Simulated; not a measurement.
# How long does CCSDTQ take for GeNH?

GeNH has 3 atoms, and is taken here with a charge of +1 and with spin multiplicity 4, which need not be its ground state. A run at the CCSDTQ/cc-pVDZ level (46 basis functions) needed 32 s, on one NVIDIA H100 GPU and 2 threads of an AMD EPYC 7R13 (Zen 3).

Neighbour distances: Ge–N 1.89 Å, N–H 1.02 Å. Single points, computed with an electronic-structure code. Settings: unrestricted.

| Method | Basis | Energy (hartree) | Correlation energy (hartree) | Wall time | Hardware | Notes |
| --- | --- | --- | --- | --- | --- | --- |
| PBE | cc-pVDZ (46 functions) | −2131.46766 | – | 3.1 s | 1 thread, AMD EPYC 7R13 (Zen 3) |  |
| revPBE | cc-pVDZ (46 functions) | −2131.67913 | – | 3.0 s | 1 thread, AMD EPYC 7R13 (Zen 3) |  |
| r²SCAN | cc-pVDZ (46 functions) | −2131.80444 | – | 6.0 s | 1 thread, AMD EPYC 7R13 (Zen 3) | also forces |
| HF | cc-pVDZ (46 functions) | −2129.98276 | – | 1.7 s | 1 thread, AMD EPYC 7R13 (Zen 3) |  |
| B3LYP | cc-pVDZ (46 functions) | −2131.89489 | – | 3.4 s | 1 thread, AMD EPYC 7R13 (Zen 3) |  |
| PBE0 | cc-pVDZ (46 functions) | −2131.52411 | – | 2.3 s | 1 thread, AMD EPYC 7R13 (Zen 3) | also forces |
| ωB97M-V | cc-pVDZ (46 functions) | −2131.71680 | – | 8.0 s | 1 thread, AMD EPYC 7R13 (Zen 3) | also forces |
| B2PLYP | cc-pVDZ (46 functions) | −2131.38386 | – | 2.8 s | 1 thread, AMD EPYC 7R13 (Zen 3) | 15 frozen orbitals |
| RPA@PBE | cc-pVDZ (46 functions) | −2130.26242 | −0.31062 | 4.8 s | 1 thread, AMD EPYC 7R13 (Zen 3) | 15 frozen orbitals |
| CCSD(T) | cc-pVDZ (46 functions) | −2130.16951 | −0.18675 | 15 s | 1 thread, AMD EPYC 7R13 (Zen 3) | 15 frozen orbitals; also forces |
| CCSD(T) | cc-pVTZ (87 functions) | −2130.29958 | −0.22905 | 82 s | 1 thread, AMD EPYC 7R13 (Zen 3) | 15 frozen orbitals; also forces |
| CCSDT(Q) | cc-pVDZ (46 functions) | −2130.17085 | −0.18809 | 23 s | 1 thread, AMD EPYC 7R13 (Zen 3) | 15 frozen orbitals |
| CCSDTQ | cc-pVDZ (46 functions) | −2130.17086 | −0.18810 | 32 s | 1 × NVIDIA H100 + 2 threads, AMD EPYC 7R13 (Zen 3) | 15 frozen orbitals |

No ratio to PBE/cc-pVDZ is drawn for the higher levels, because of different hardware or settings or searches for a lower state. CCSDTQ/cc-pVDZ lies 1.35 millihartree below CCSD(T)/cc-pVDZ.

The CCSDTQ/cc-pVDZ run was launched with `dft run in.yaml --threads 2 --pin off --events-out ev --progress --plain --max-ram 24576MiB --backend cuda --devices 0, --max-vram 18GiB`.

Times are wall-clock times, each measured once on a shared host, where other jobs can slow it. Other jobs may have used the GPU too. The times of the program are those of a development build of December 2026. Unless noted, its times include a search for a lower state from other starts. The results hold for the settings shown, and need not be converged.
